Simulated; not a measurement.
# CH6ClSi2 at 4 levels of theory: results, times and hardware

CH6ClSi2 (SMILES C[SiH]([SiH2])Cl) has 10 atoms, and is taken here as neutral and with spin multiplicity 2. A run at the CCSD(T)/def2-SVP level (98 basis functions) finished in 9.9 s, on 2 threads of an Intel Xeon 6975P-C (Granite Rapids). Every run below took under a minute.

Neighbour distances include: Si–Cl 2.09 Å, Si–Si 2.33 Å, Si–C 1.87 Å, Si–H 1.49 to 1.50 Å. Single points, run with an electronic-structure code. Settings: unrestricted. Each one ran with 2 threads of an Intel Xeon 6975P-C (Granite Rapids).

| Method | Basis | Energy (hartree) | Correlation energy (hartree) | Dipole (D) | Wall time | Notes |
| --- | --- | --- | --- | --- | --- | --- |
| PBE0 | def2-TZVPD (223 functions) | −1080.51520 | – | 1.87 | 9.3 s | also forces |
| MP2 | def2-TZVPP (241 functions) | −1079.39495 | −0.59330 | – | 5.4 s | 16 frozen orbitals |
| CCSD(T) | def2-SVP (98 functions) | −1078.92480 | −0.53238 | – | 9.9 s | 16 frozen orbitals |

No ratio to PBE0/def2-TZVPD is drawn for MP2/def2-TZVPP or CCSD(T)/def2-SVP, since the runs differ in settings.

Another geometry was used too. Neighbour distances include: Si–Cl 2.05 Å, Si–Si 2.28 Å, Si–C 1.91 Å, Si–H 1.46 to 1.47 Å. Single point, computed with an electronic-structure code. Settings: def2-SVP (98 functions); unrestricted; no search from other starts. r²SCAN-D4 took 1.8 s on 2 threads of an Intel Xeon 6975P-C (Granite Rapids). Result: energy −1080.44477 hartree.

The CCSD(T)/def2-SVP run was launched with `dft run input.yaml --threads 2 --pin off --max-ram 4350MiB --events-out events.jsonl --progress --plain --runs-dir runs`.

Times are wall-clock times, each measured once on a host shared with other jobs, which makes it rough. The times of the program are those of a development build of December 2026. Unless noted, its times include a search for a lower state from other starts. Results belong to these settings; their convergence is not shown here.
